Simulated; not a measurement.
# C3H10GeSi2 at 3 levels of theory: results, times and hardware

C3H10GeSi2 (SMILES C#C[SiH]([GeH3])[SiH2]C) has 16 atoms, and is taken here as neutral and with spin multiplicity 1. A run at the CCSD(T)/def2-SVP level (160 basis functions) finished in 27 s, on 4 threads of an Intel Xeon Platinum 8488C (Sapphire Rapids).

Neighbour distances include: Ge–Si 2.40 Å, Si–Si 2.36 Å, Si–C 1.84 to 1.89 Å, C–C 1.23 Å. Single points, computed with an electronic-structure code. Each one ran with 4 threads of an Intel Xeon Platinum 8488C (Sapphire Rapids).

| Method | Basis | Energy (hartree) | Correlation energy (hartree) | Wall time | Notes |
| --- | --- | --- | --- | --- | --- |
| MP2 | def2-TZVPP (365 functions) | −2773.66795 | −0.99322 | 8.1 s | 22 frozen orbitals |
| CCSD(T) | def2-SVP (160 functions) | −2773.00886 | −0.93378 | 27 s | 22 frozen orbitals |

No ratio is drawn from the two times, since the runs differ in settings.

Another geometry was used too. Neighbour distances include: Ge–Si 2.35 Å, Si–Si 2.33 Å, Si–C 1.85 to 1.90 Å, C–C 1.20 Å. Single point, run with an electronic-structure code. Settings: def2-SVP (160 functions); no search from other starts. r²SCAN-D4 took 1.7 s on 4 threads of an Intel Xeon Platinum 8488C (Sapphire Rapids). Result: energy −2775.59970 hartree.

The CCSD(T)/def2-SVP run was launched with `dft run input.yaml --threads 4 --pin off --max-ram 7830MiB --events-out events.jsonl --progress --plain --runs-dir runs`.

Each time is the wall time of a single run on a host shared with other jobs, which makes it rough. The times of the program are those of a development build of December 2026. Unless noted, its times include a search for a lower state from other starts. Results belong to these settings; their convergence is not shown here.
